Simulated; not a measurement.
# Timings for Al46SiN48: r²SCAN and HSE06

The system is a supercell of composition Al46SiN48 with a charge of −2 per cell. A run at the HSE06 level (95 atoms, 1×1×1 shifted k mesh) needed 2.9 min, on 8 threads of an Arm Neoverse V1. Every run below took under five minutes.

Cell: 95 atoms, edges of 10.842, 10.842 and 10.035 Å, angles of 90°, 90° and 120°, 10.75 Å³ per atom. Single points with forces, run with an electronic-structure code. Settings: a 1×1×1 shifted k mesh; no spin polarisation. Each one ran with 8 threads of an Arm Neoverse V1.

| Method | Basis | Gap (eV) | Largest force (eV/Å) | Wall time |
| --- | --- | --- | --- | --- |
| r²SCAN | PAW (an earlier set), 500 eV | 4.35 | 0.218 | 15 s |
| HSE06 | PAW (an earlier set), 420 eV | 5.12 | 0.267 | 2.9 min |

No ratio is drawn from the two times, since the runs differ in settings.

The HSE06 run was launched with `dft run input.yaml --threads 8 --pin off --max-ram 19783MiB --backend cpu --events-out ev --progress --plain --runs-dir out`.

Times are wall-clock times, each measured once on a shared host, where other jobs can slow it. The program was a development build of December 2026, and later builds may differ in speed. Gaps lie between the cell's highest filled and lowest empty level on the k mesh. The results hold for the settings shown, and need not be converged.
